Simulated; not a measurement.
# Timings for NiSi24: PBEsol and HSE06

The system is a supercell of composition NiSi24. A run at the HSE06 level (25 atoms, 1×1×1 shifted k mesh) needed 6.9 s, on one NVIDIA H100 GPU and 4 threads of an AMD EPYC 7R13 (Zen 3).

Cell: 25 atoms, edges of 7.683, 7.683 and 11.525 Å, angles of 60°, 19.24 Å³ per atom. Single point with forces, populations and analysis of states, run with an electronic-structure code. Settings: plane waves to 420 eV with PAW; a 1×1×1 shifted k mesh; no spin polarisation; symmetry off. HSE06 took 6.9 s on one NVIDIA H100 GPU and 4 threads of an AMD EPYC 7R13 (Zen 3). Result: largest force 0.149 eV/Å.

At one k point in this cell, the results of HSE06 may be off.

Starting cell: 25 atoms, edges of 7.683, 7.683 and 11.525 Å, angles of 60°, 19.24 Å³ per atom. Its atoms' positions may differ from those above. Relaxation of the atoms, run with an electronic-structure code. Further output: populations. Settings: plane waves to 420 eV with PAW; a 1×1×1 shifted k mesh; no spin polarisation; symmetry off. PBEsol took 5.6 s on one NVIDIA H100 GPU and 4 threads of an AMD EPYC 7R13 (Zen 3). Result: gap 0.68 eV.

The HSE06 run was launched with `dft run in.yaml --threads 4 --pin off --max-ram 42750MiB --runs-dir r --events-out ev --progress --plain --backend cuda --devices 0, --max-vram 37GiB`.

Times are wall-clock times, each measured once on a shared host, where other jobs can slow it. Other jobs may have used the GPU too. The times of the program are those of a development build of December 2026. Gaps lie between the cell's highest filled and lowest empty level on the k mesh. The 1×1×1 mesh is coarse, and a denser one would cost more. Results belong to these settings; their convergence is not shown here.
